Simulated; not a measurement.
# The cost of calculations on InH3F

InH3F (SMILES [F][InH3-]) has 5 atoms, and is taken here with a charge of −1 and with spin multiplicity 3, which need not be its ground state. A run at the full CI/STO-3G level (35 basis functions) took 28 s, on 1 thread of an Arm Neoverse V2. Every run below took under a minute.

Neighbour distances: In–F 2.02 Å, In–H 1.70 to 1.71 Å. Single points, run with an electronic-structure code. Settings: STO-3G (35 functions); unrestricted. Each run used 1 thread of an Arm Neoverse V2.

| Method | Energy (hartree) | Correlation energy (hartree) | Wall time | Notes |
| --- | --- | --- | --- | --- |
| PBE | −5783.98847 | – | 19 s |  |
| revPBE | −5784.32780 | – | 18 s |  |
| HF | −5782.25491 | – | 3.0 s |  |
| B3LYP | −5784.67389 | – | 21 s |  |
| HSE06 | −5784.32921 | – | 37 s |  |
| PBE0 | −5784.31402 | – | 24 s |  |
| B2PLYP | −5784.05987 | – | 35 s | 19 frozen orbitals |
| MP2 | −5782.28696 | −0.03206 | 4.2 s | 19 frozen orbitals |
| CCSD(T) | −5782.30532 | −0.05041 | 4.8 s | 19 frozen orbitals |
| CCSDT | −5782.30562 | −0.05071 | 8.4 s | 19 frozen orbitals |
| CCSDT(Q) | −5782.30565 | −0.05074 | 9.0 s | 19 frozen orbitals |
| full CI | −5782.30565 | – | 28 s | 19 frozen orbitals |

No ratio to PBE is drawn for the higher levels, because of different settings or searches for a lower state. CCSDT(Q) lies 0.33 millihartree below CCSD(T).

The full CI run was launched with `dft run run.yaml --threads 1 --pin off --max-ram 2610MiB --events-out events.jsonl --progress --plain --runs-dir runs`.

Times are wall-clock times, each measured once on a host shared with other jobs, which makes it rough. The program was a development build of December 2026, and later builds may differ in speed. Unless noted, its times include a search for a lower state from other starts. Results belong to these settings; their convergence is not shown here.
